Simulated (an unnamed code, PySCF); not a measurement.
# C2H6O2SSi at 4 levels of theory: results, times and hardware

C2H6O2SSi (SMILES COC(=S)O[SiH3]) has 12 atoms, and is taken here as neutral and with spin multiplicity 1. A run at the CCSD(T)/def2-SVP level (122 basis functions) took 21 s in the unnamed code, on 2 threads of an Intel Xeon at 2.7 GHz.

Neighbour distances include: C–S 1.64 Å, Si–O 1.73 Å, C–O 1.34 to 1.43 Å, Si–H 1.50 Å. Single points, computed with the unnamed code. Each run used 2 threads of an Intel Xeon at 2.7 GHz.
- MP2 (def2-TZVPP, 292 functions; 14 frozen orbitals): 14 s; energy −916.65101 hartree, correlation energy −1.09428 hartree
- CCSD(T) (def2-SVP, 122 functions; 14 frozen orbitals): 21 s; energy −915.98821 hartree, correlation energy −0.94671 hartree

No ratio is drawn from the two times, since the runs differ in settings.

Another geometry was used too. Neighbour distances include: C–S 1.63 Å, Si–O 1.66 Å, C–O 1.30 to 1.42 Å, Si–H 1.45 to 1.46 Å. NMR calculation with field gradients and fields on a grid, run with PySCF 2.14.0 (with in-house routines). Settings: pcSseg-1 (146 functions); density fitting; PBE0. Result: mean C shielding 53.4 ppm, mean H shielding 27.19 ppm, HOMO–LUMO gap 6.10 eV.

Another geometry was used too. Neighbour distances include: C–S 1.62 Å, Si–O 1.66 Å, C–O 1.30 to 1.42 Å, Si–H 1.45 to 1.46 Å. Single point, run with the unnamed code. Settings: def2-SVP (122 functions); no search from other starts. r²SCAN-D4 took 2.4 s on 2 threads of an Intel Xeon at 2.7 GHz. Result: energy −917.40801 hartree.

The CCSD(T)/def2-SVP run was launched with `dft run input.yaml --threads 2 --pin off --max-ram 4350MiB --events-out events.jsonl --progress --plain --runs-dir runs`.

Times are wall-clock times, each measured once on a shared host, where other jobs can slow it. The times of the unnamed code are those of a development build of December 2026. Unless noted, its times include a search for a lower state from other starts. The results hold for the settings shown, and need not be converged.
